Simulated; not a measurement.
# The cost of calculations on GaAs2

The system is a crystal of composition GaAs2. A run at the r²SCAN level (6 atoms, 12×12×12 k mesh) needed 94 s, on 1 thread of an Intel Xeon Platinum 8488C (Sapphire Rapids). Every run below took under ten minutes.

Starting cell: 6 atoms, space group R-3m, edges of 10.890 Å, angles of 21.4°, 25.02 Å³ per atom. Relaxation of cell and atoms, computed with an electronic-structure code. Settings: plane waves to 420 eV with PAW; a 12×12×12 k mesh; no spin polarisation. PBE took 8.7 min on 1 thread of an Intel Xeon Platinum 8488C (Sapphire Rapids). Result: relaxed volume 25.31 Å³/atom, no gap.

Another cell: 6 atoms, space group R-3m, edges of 11.064 Å, angles of 21°, 25.31 Å³ per atom. Single point with forces and stress, computed with an electronic-structure code. Settings: plane waves to 500 eV with PAW; a 12×12×12 k mesh; no spin polarisation. r²SCAN took 94 s on 1 thread of an Intel Xeon Platinum 8488C (Sapphire Rapids). Result: no gap, pressure −2.2 GPa, largest force 0.287 eV/Å.

The r²SCAN run was launched with `dft run input.yaml --threads 1 --pin off --max-ram 2560MiB --backend cpu --events-out ev --progress --plain --runs-dir out`.

Times are wall-clock times, each measured once on a shared host, where other jobs can slow it. The times of the program are those of a development build of December 2026. The results hold for the settings shown, and need not be converged.
